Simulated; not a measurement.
# How long does r²SCAN take for C5H8N?

C5H8N (SMILES C#CC[N+](=C)C) has 14 atoms, and is taken here with a charge of +1 and with spin multiplicity 1. A run at the r²SCAN-D4/def2-SVP level (124 basis functions) took 2.2 s, on 2 threads of an Intel Xeon at 2.7 GHz.

Neighbour distances: C–N 1.27 to 1.45 Å, C–C 1.20 to 1.46 Å, C–H 1.05 to 1.10 Å. Single points, computed with an electronic-structure code. Each one ran with 2 threads of an Intel Xeon at 2.7 GHz.

| Method | Basis | Energy (hartree) | Wall time | Notes |
| --- | --- | --- | --- | --- |
| r²SCAN-D4 | def2-SVP (124 functions) | −249.40472 | 2.2 s | no search from other starts |
| HF | STO-3G (38 functions) | −245.12899 | 0.33 s |  |

No cost ratio is given, since the runs differ in settings.

The r²SCAN-D4/def2-SVP run was launched with `dft run input.yaml --threads 2 --pin off --max-ram 4350MiB --events-out events.jsonl --progress --plain --runs-dir runs`.

Each time is the wall time of a single run on a host shared with other jobs, which makes it rough. The times of the program are those of a development build of December 2026. Unless noted, its times include a search for a lower state from other starts. Results belong to these settings; their convergence is not shown here.
